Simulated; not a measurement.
# C2H9GaN2 at 3 levels of theory: results, times and hardware

C2H9GaN2 has 14 atoms, and is taken here as neutral and with spin multiplicity 1. A run at the CCSD(T)/def2-SVP level (133 basis functions) needed 66 s, on 2 threads of an AMD EPYC (Zen 3). Every run below took under five minutes.

Neighbour distances include: Ga–N 2.13 Å, Ga–C 1.97 to 1.99 Å, C–N 1.43 to 1.53 Å, Ga–H 1.57 Å. Single points, run with an electronic-structure code. Hardware for each run: 2 threads of an AMD EPYC (Zen 3).
- MP2 (def2-TZVPP, 298 functions; 13 frozen orbitals): 25 s; energy −2114.19504 hartree, correlation energy −1.02640 hartree
- CCSD(T) (def2-SVP, 133 functions; 13 frozen orbitals): 66 s; energy −2113.62998 hartree, correlation energy −0.92665 hartree

No cost ratio is given, since the runs differ in settings.

Another geometry was used too. Neighbour distances include: Ga–N 2.21 Å, Ga–C 2.03 to 2.04 Å, C–N 1.45 to 1.51 Å, Ga–H 1.57 Å. Single point, run with an electronic-structure code. Settings: def2-SVP (133 functions); no search from other starts. r²SCAN-D4 took 6.3 s on 2 threads of an AMD EPYC (Zen 3). Result: energy −2115.44945 hartree, HOMO–LUMO gap 4.44 eV.

The CCSD(T)/def2-SVP run was launched with `dft run input.yaml --threads 2 --pin off --max-ram 5220MiB --events-out events.jsonl --progress --plain --runs-dir runs`.

Each time is the wall time of a single run on a shared host, where other jobs can slow it. The times of the program are those of a development build of December 2026. Unless noted, its times include a search for a lower state from other starts. Results belong to these settings; their convergence is not shown here.
